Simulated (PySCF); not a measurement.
# What CAM-B3LYP and PBE0 cost for NaBeH2Cl

NaBeH2Cl has 5 atoms, and is taken here as neutral and with spin multiplicity 1. An NMR calculation at the PBE0/pcSseg-3 level (229 basis functions) finished in 29 s in PySCF, on 1 thread of an Arm Neoverse N1. Every run below took under a minute.

Neighbour distances include: Na–Cl 2.53 Å, Be–Cl 2.01 Å, Na–Be 2.73 Å, Na–H 2.05 Å. TDDFT calculation with polarisability, computed with PySCF 2.14.0 (with in-house routines). Settings: def2-TZVPD (121 functions); density fitting. CAM-B3LYP (6 singlets and 2 triplets) took 10 s on 1 thread of an Arm Neoverse N1. Result: lowest singlet excitation 4.81 eV, HOMO–LUMO gap 7.01 eV.

The geometry is the same as above. NMR calculation with field gradients, run with PySCF 2.14.0 (with in-house routines). Settings: pcSseg-3 (229 functions); density fitting. PBE0 took 29 s on 1 thread of an Arm Neoverse N1. Result: mean H shielding 27.10 ppm, HOMO–LUMO gap 5.18 eV.

Times are wall-clock times, each measured once on a host shared with other jobs, which makes it rough. Results belong to these settings; their convergence is not shown here.
